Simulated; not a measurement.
# What HF and r²SCAN cost for C3HBeZn

C3HBeZn (SMILES [CH]C#[C][Be][Zn]) has 6 atoms, and is taken here as neutral and with spin multiplicity 2. A run at the r²SCAN-D4/def2-SVP level (87 basis functions) finished in 3.6 s, on 2 threads of an Intel Xeon Platinum 8375C (Ice Lake). Every run below took under a minute.

Neighbour distances: Be–Zn 2.15 Å, C–C 1.24 to 1.32 Å, Be–C 1.57 Å, C–H 1.05 Å. Single points, run with an electronic-structure code. Settings: unrestricted. Each one ran with 2 threads of an Intel Xeon Platinum 8375C (Ice Lake).

| Method | Basis | Energy (hartree) | Wall time | Notes |
| --- | --- | --- | --- | --- |
| r²SCAN-D4 | def2-SVP (87 functions) | −1908.39947 | 3.6 s | no search from other starts |
| HF | STO-3G (39 functions) | −1884.51936 | 13 s |  |

No ratio is drawn from the two times, since the runs differ in settings. ⟨S²⟩ of the unrestricted determinant reaches 3.40, against 0.75 for a pure spin state.

The r²SCAN-D4/def2-SVP run was launched with `dft run input.yaml --threads 2 --pin off --max-ram 4350MiB --events-out events.jsonl --progress --plain --runs-dir runs`.

Each time is the wall time of a single run on a host shared with other jobs, which makes it rough. The times of the program are those of a development build of December 2026. Unless noted, its times include a search for a lower state from other starts. The results hold for the settings shown, and need not be converged.
